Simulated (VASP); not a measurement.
# What PBE and r²SCAN cost for Cu5C2

The system is a slab of composition Cu5C2. A run at the r²SCAN+rVV10 level (7 atoms, 12×12×1 k mesh) took 39 min in VASP, with 1 MPI rank on an Intel Xeon Platinum 8259CL (Cascade Lake).

Cell: 7 atoms, edges of 2.556, 2.556 and 24.748 Å, angles of 90°, 90° and 120°. Single points with forces and stress, run with VASP 6.6.1. Settings: plane waves to 520 eV with PAW (C, Cu); a 12×12×1 k mesh; no spin polarisation.

| Method | Gap (eV) | Largest force (eV/Å) | Wall time | Hardware | Notes |
| --- | --- | --- | --- | --- | --- |
| LDA | none | 0.493 | 1.7 min | 1 MPI rank, Intel Xeon 6975P-C (Granite Rapids) |  |
| PBE | none | 0.054 | 1.8 min | 1 MPI rank, Intel Xeon 6975P-C (Granite Rapids) |  |
| r²SCAN+rVV10 | none | 0.269 | 39 min | 1 MPI rank, Intel Xeon Platinum 8259CL (Cascade Lake) | also fields on a grid |

No ratio to PBE is drawn for r²SCAN+rVV10, since the runs differ in hardware and settings.

The r²SCAN+rVV10 run was launched with `mpirun -np 1 vasp_std > vasp.out`.

Each time is the wall time of a single run on a host shared with other jobs, which makes it rough. Results belong to these settings; their convergence is not shown here.
